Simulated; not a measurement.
Ge2O4 at 8 levels of theory: results, times and hardware

Ge2O4 has 6 atoms, and is taken here with a charge of +1 and with spin multiplicity 4, which need not be its ground state. A run at the CCSD(T)/def2-SVP level (120 basis functions) took 81 s, on 4 threads of an Arm Neoverse V2, building on an earlier run. Every run below took under five minutes.

Neighbour distances: Ge–O 1.69 to 1.90 Å, O–O 1.21 Å. No bond of normal length joins Ge2O2 and O2, which come within 2.53 Å. Single points, computed with an electronic-structure code. Settings: unrestricted; no search from other starts. Each run used 4 threads of an Arm Neoverse V2.

Method        Basis                      Energy (hartree)  Correlation energy (hartree)  Wall time  Notes
PBE-D4        def2-TZVP (220 functions)  −4453.73632       –                             4.4 s      started from an earlier run
r²SCAN-D4     def2-TZVP (220 functions)  −4454.47838       –                             11 s       started from an earlier run
HF            STO-3G (56 functions)      −4398.66405       –                             0.80 s
CAM-B3LYP-D4  def2-TZVP (220 functions)  −4454.78728       –                             20 s       started from an earlier run
LC-ωPBE       def2-TZVP (220 functions)  −4453.86758       –                             14 s       started from an earlier run
PBE0-D4       def2-TZVP (220 functions)  −4453.79561       –                             9.0 s      started from an earlier run
MP2           def2-TZVP (220 functions)  −4451.24681       −1.27868                      12 s       22 frozen orbitals; started from an earlier run
CCSD(T)       def2-SVP (120 functions)   −4450.17489       −1.12444                      81 s       22 frozen orbitals; started from an earlier run

No ratio to PBE-D4/def2-TZVP is drawn for the higher levels, because of different settings or a start from an earlier run. The T1 diagnostic reaches 0.054, so coupled cluster is less dependable here than usual.

The CCSD(T)/def2-SVP run was launched with:
    dft run in.yaml --threads 4 --pin off --events-out ev --progress --plain --max-ram 4787MiB

Each time is the wall time of a single run on a host shared with other jobs, which makes it rough. The program was a development build of December 2026, and later builds may differ in speed. Results belong to these settings; their convergence is not shown here.
